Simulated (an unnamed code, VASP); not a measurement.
# Timings for NbHg2P3: r²SCAN

The system is a crystal of composition NbHg2P3. A relaxation of cell and atoms at the r²SCAN+rVV10 level (6 atoms, 6×6×4 k mesh) took 3.4 min in the unnamed code, on 2 threads of an Arm Neoverse V2.

Starting cell: 6 atoms, space group P3m1, edges of 4.093, 4.093 and 8.894 Å, angles of 90°, 90° and 120°, 21.51 Å³ per atom. Relaxation of cell and atoms, computed with the unnamed code. Further output: fields on a grid. Settings: plane waves to 500 eV with PAW; a 6×6×4 k mesh; no spin polarisation. r²SCAN+rVV10 took 3.4 min on 2 threads of an Arm Neoverse V2. Result: relaxed volume 22.44 Å³/atom, no gap.

The cell is the same as at the start above. Single point with forces, stress and fields on a grid, run with VASP 6.6.1. Settings: plane waves to 500 eV with PAW (Hg, Nb_sv, P); a 6×6×2 k mesh; no spin polarisation; PBEsol. Result: no gap, pressure 0.3 GPa, largest force 0.035 eV/Å.

The r²SCAN+rVV10 run was launched with `dft run input.yaml --threads 2 --pin off --max-ram 2211MiB --backend cpu --events-out ev --progress --plain --runs-dir out`.

Times are wall-clock times, each measured once on a host shared with other jobs, which makes it rough. The unnamed code was a development build of December 2026, and later builds may differ in speed. The results hold for the settings shown, and need not be converged.
